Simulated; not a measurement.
The cost of calculations on C2H2Cl

C2H2Cl has 5 atoms, and is taken here with a charge of −1 and with spin multiplicity 1. A run at the CCSD(T)/def2-TZVPPD level (159 basis functions) took 18 s, on 2 threads of an Arm Neoverse V2.

Neighbour distances: C–Cl 1.60 to 1.79 Å, C–H 1.10 Å. Single points, run with an electronic-structure code. Settings: def2-TZVPPD (159 functions). Each one ran with 2 threads of an Arm Neoverse V2.

Method     Energy (hartree)  Correlation energy (hartree)  HOMO–LUMO gap (eV)  Wall time  Notes
PBE-D4     −537.12081        –                             –                   1.1 s
r²SCAN-D4  −537.31849        –                             –                   2.4 s
B3LYP-D4   −537.42022        –                             –                   1.6 s
PBE0-D4    −537.14446        –                             2.87                1.4 s
ωB97M-V    −537.32941        –                             –                   5.5 s
CCSD(T)    −536.72869        −0.59851                      –                   18 s       7 frozen orbitals

With matching settings and hardware, r²SCAN-D4 took about 2.1 times as long as PBE-D4, ωB97M-V about 5.0 times and CCSD(T) about 16 times. The highest filled level lies above zero in at least one run, where the extra charge is then held only by the finite basis.

The CCSD(T) run was launched with:
    dft run in.yaml --threads 2 --pin off --events-out ev --progress --plain --max-ram 4352MiB

Each time is the wall time of a single run on a shared host, where other jobs can slow it. The times of the program are those of a development build of December 2026. Unless noted, its times include a search for a lower state from other starts. The results hold for the settings shown, and need not be converged.
